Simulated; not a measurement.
# RhH at 2 levels of theory: results, times and hardware

The system is a crystal of composition RhH. A run at the r²SCAN level (2 atoms, 22×22×22 k mesh) took 1.9 min, on 1 thread of an Intel Xeon at 2.7 GHz.

Cell: 2 atoms, space group F-43m, edges of 2.935 Å, angles of 60°, 8.94 Å³ per atom. Single points with forces, stress, bands on a path, DOS, Bader charges and populations, run with an electronic-structure code. Settings: a 22×22×22 k mesh; spin-polarised. Hardware for each run: 1 thread of an Intel Xeon at 2.7 GHz.
- PBE (plane waves to 420 eV with PAW; started from an earlier run): 76 s; no gap, pressure 0.0 GPa, net moment 0.58 μB
- r²SCAN (plane waves to 500 eV with PAW; also fields on a grid): 1.9 min; no gap, pressure −3.8 GPa, net moment 0.69 μB

No cost ratio is given, since the runs differ in settings.

The r²SCAN run was launched with `dft run input.yaml --threads 1 --pin off --max-ram 2560MiB --backend cpu --events-out ev --progress --plain --runs-dir out`.

Each time is the wall time of a single run on a shared host, where other jobs can slow it. The program was a development build of December 2026, and later builds may differ in speed. With spin, its times can include a search for a lower state. Some runs may not have reached the lowest state. The results hold for the settings shown, and need not be converged.
